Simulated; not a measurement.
CH4SeZn at 3 levels of theory: results, times and hardware

CH4SeZn (SMILES C[Se][ZnH]) has 7 atoms, and is taken here as neutral and with spin multiplicity 1. A run at the CCSD(T)/def2-TZVP level (151 basis functions) took 79 s, on 2 threads of an Arm Neoverse V1. Every run below took under five minutes.

Neighbour distances: Zn–Se 2.30 Å, C–Se 1.98 Å, Zn–H 1.55 Å, C–H 1.09 Å. Single points, computed with an electronic-structure code. Each run used 2 threads of an Arm Neoverse V1.

Method   Basis                       Energy (hartree)  Correlation energy (hartree)  HOMO–LUMO gap (eV)  Dipole (D)  Wall time  Notes
PBE0     def2-TZVPD (181 functions)  −4220.91079       –                             5.36                1.36        8.4 s      also forces
CCSD(T)  def2-TZVP (151 functions)   −4218.96307       −1.08865                      –                   –           79 s       15 frozen orbitals

No ratio is drawn from the two times, since the runs differ in settings.

Another geometry was used too. Neighbour distances: Zn–Se 2.31 Å, C–Se 1.98 Å, Zn–H 1.50 Å, C–H 1.09 Å. Single point, run with an electronic-structure code. Settings: def2-SVP (97 functions); no search from other starts. r²SCAN-D4 took 2.2 s on 2 threads of an Arm Neoverse V1. Result: energy −4220.83945 hartree.

The CCSD(T)/def2-TZVP run was launched with:
    dft run input.yaml --threads 2 --pin off --max-ram 4350MiB --events-out events.jsonl --progress --plain --runs-dir runs

Times are wall-clock times, each measured once on a host shared with other jobs, which makes it rough. The times of the program are those of a development build of December 2026. Unless noted, its times include a search for a lower state from other starts. The results hold for the settings shown, and need not be converged.
